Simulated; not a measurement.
# C3H8In: results and run times by method

C3H8In (SMILES C[CH2][In+][CH3]) has 12 atoms, and is taken here with a charge of +1 and with spin multiplicity 1. A run at the CCSD(T)/def2-SVP level (108 basis functions) took 14 s, on 2 threads of an Arm Neoverse V1. Every run below took under a minute.

Neighbour distances: In–C 2.11 to 2.14 Å, C–C 1.52 Å, C–H 1.10 Å. Single points, run with an electronic-structure code. Settings: core potential. Hardware for each run: 2 threads of an Arm Neoverse V1.

| Method | Basis | Energy (hartree) | Correlation energy (hartree) | HOMO–LUMO gap (eV) | Wall time | Notes |
| --- | --- | --- | --- | --- | --- | --- |
| PBE0 | def2-TZVPD (239 functions) | −308.90994 | – | 6.21 | 9.6 s | also forces |
| MP2 | def2-TZVPP (255 functions) | −308.08435 | −0.80193 | – | 6.6 s | 7 frozen orbitals |
| CCSD(T) | def2-SVP (108 functions) | −307.72082 | −0.57777 | – | 14 s | 7 frozen orbitals |

No ratio to PBE0/def2-TZVPD is drawn for MP2/def2-TZVPP or CCSD(T)/def2-SVP, since the runs differ in settings.

Another geometry was used too. Neighbour distances: In–C 2.32 to 2.39 Å, C–C 1.50 Å, C–H 1.09 Å. Single point, computed with an electronic-structure code. Settings: def2-SVP (108 functions); no search from other starts; core potential. r²SCAN-D4 took 2.0 s on 2 threads of an Arm Neoverse V1. Result: energy −308.89525 hartree.

The CCSD(T)/def2-SVP run was launched with `dft run input.yaml --threads 2 --pin off --max-ram 4350MiB --events-out events.jsonl --progress --plain --runs-dir runs`.

Each time is the wall time of a single run on a shared host, where other jobs can slow it. The times of the program are those of a development build of December 2026. Unless noted, its times include a search for a lower state from other starts. The results hold for the settings shown, and need not be converged.
